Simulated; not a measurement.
# C2H4ClSi at 6 levels of theory: results, times and hardware

C2H4ClSi has 8 atoms, and is taken here with a charge of +1 and with spin multiplicity 1. A run at the CCSD(T)/def2-TZVPP level (202 basis functions) finished in 61 s, on 2 threads of an Arm Neoverse V1. Every run below took under five minutes.

Neighbour distances: Si–C 1.79 to 2.16 Å, C–C 1.34 Å, Cl–H 1.28 Å, C–H 1.08 to 1.13 Å. No bond of normal length joins C2H3Si and HCl, which come within 2.72 Å. Single points, run with an electronic-structure code. Settings: def2-TZVPP (202 functions). Each one ran with 2 threads of an Arm Neoverse V1.

| Method | Energy (hartree) | Correlation energy (hartree) | HOMO–LUMO gap (eV) | Wall time | Notes |
| --- | --- | --- | --- | --- | --- |
| PBE-D4 | −827.56505 | – | – | 2.4 s |  |
| r²SCAN-D4 | −827.89095 | – | – | 4.6 s |  |
| B3LYP-D4 | −828.05213 | – | – | 3.1 s |  |
| PBE0-D4 | −827.63406 | – | 4.63 | 3.3 s |  |
| ωB97M-V | −827.92824 | – | – | 10 s |  |
| CCSD(T) | −826.89539 | −0.67762 | – | 61 s | 12 frozen orbitals |

At the same numerical settings on the same kind of machine, r²SCAN-D4 took about 2.0 times as long as PBE-D4, ωB97M-V about 4.2 times and CCSD(T) about 26 times.

The CCSD(T) run was launched with `dft run in.yaml --threads 2 --pin off --events-out ev --progress --plain --max-ram 4352MiB`.

Times are wall-clock times, each measured once on a host shared with other jobs, which makes it rough. The program was a development build of December 2026, and later builds may differ in speed. Unless noted, its times include a search for a lower state from other starts. Results belong to these settings; their convergence is not shown here.
